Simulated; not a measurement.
# Na3Sb: results and run times by method

The system is a crystal of composition Na3Sb. A run at the HSE06 level (8 atoms, 6×6×2 k mesh) needed 65 s, on one NVIDIA H100 GPU and 2 threads of an AMD EPYC 7R13 (Zen 3). Every run below took under five minutes.

Cell: 8 atoms, space group P6_3/mmc, edges of 5.328, 5.328 and 9.477 Å, angles of 90°, 90° and 120°, 29.12 Å³ per atom. Single points with forces and stress, run with an electronic-structure code. Settings: no spin polarisation.

| Method | Basis | k mesh | Gap (eV) | Pressure (GPa) | Largest force (eV/Å) | Wall time | Hardware | Notes |
| --- | --- | --- | --- | --- | --- | --- | --- | --- |
| PBE | PAW, 420 eV | 6×6×4 | 0.45 | 0.5 | 0.012 | 14 s | 2 threads, AMD EPYC 7R13 (Zen 3) | also bands on a path and fields on a grid |
| r²SCAN | PAW, 500 eV | 6×6×2 | 0.99 | 0.0 | 0.003 | 11 s | 2 threads, Arm Neoverse V2 |  |
| HSE06 | PAW, 420 eV | 6×6×2 | 1.00 | 0.1 | 0.007 | 65 s | 1 × NVIDIA H100 + 2 threads, AMD EPYC 7R13 (Zen 3) | also bands on a path |
| PBE0 | PAW, 420 eV | 6×6×2 | 1.55 | 0.0 | 0.006 | 96 s | 1 × NVIDIA H100 + 2 threads, AMD EPYC 7R13 (Zen 3) | also bands on a path |

No ratio to PBE is drawn for r²SCAN, HSE06 or PBE0, since the runs differ in hardware and settings.

Starting cell: 8 atoms, space group P6_3/mmc, edges of 5.369, 5.369 and 9.550 Å, angles of 90°, 90° and 120°, 29.80 Å³ per atom. Relaxations of cell and atoms, computed with an electronic-structure code. Settings: a 6×6×4 k mesh; no spin polarisation. Each one ran with 2 threads of an AMD EPYC 7R13 (Zen 3).

| Method | Basis | Relaxed volume (Å³/atom) | Gap (eV) | Wall time |
| --- | --- | --- | --- | --- |
| PBEsol | PAW, 420 eV | 28.85 | 0.43 | 19 s |
| r²SCAN | PAW, 500 eV | 29.12 | 0.99 | 43 s |

No ratio is drawn from the two times, since the runs differ in settings.

The r²SCAN (relaxation) run was launched with `dft run input.yaml --threads 2 --pin off --max-ram 20275MiB --backend cpu --events-out ev --progress --plain --runs-dir out`.

Times are wall-clock times, each measured once on a shared host, where other jobs can slow it. Other jobs may have used the GPU too. The program was a development build of December 2026, and later builds may differ in speed. Gaps are read on the k mesh, which can miss the band edges. The results hold for the settings shown, and need not be converged.
